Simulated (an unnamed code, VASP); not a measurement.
# What r²SCAN cost for TiSn

The system is a crystal of composition TiSn. A relaxation of cell and atoms at the r²SCAN level (2 atoms, 6×6×6 k mesh) finished in 8.7 s in the unnamed code, on 1 thread of an Intel Xeon Platinum 8488C (Sapphire Rapids).

Starting cell: 2 atoms, space group Pm-3m, edges of 3.096 Å, angles of 90°, 14.83 Å³ per atom. Relaxation of cell and atoms, computed with the unnamed code. Settings: plane waves to 500 eV with PAW; a 6×6×6 k mesh; no spin polarisation. r²SCAN took 8.7 s on 1 thread of an Intel Xeon Platinum 8488C (Sapphire Rapids). Result: relaxed volume 19.63 Å³/atom, no gap.

Another cell: 2 atoms, space group Pm-3m, edges of 3.417 Å, angles of 90°, 19.94 Å³ per atom. Single point, computed with VASP 6.6.1. Settings: plane waves to 520 eV with PAW (Sn_d, Ti_sv); a 12×12×12 k mesh; no spin polarisation; PBE. Result: no gap, pressure 0.1 GPa.

The r²SCAN run was launched with `dft run input.yaml --threads 1 --pin off --max-ram 2560MiB --backend cpu --events-out ev --progress --plain --runs-dir out`.

Times are wall-clock times, each measured once on a host shared with other jobs, which makes it rough. The times of the unnamed code are those of a development build of December 2026. Results belong to these settings; their convergence is not shown here.
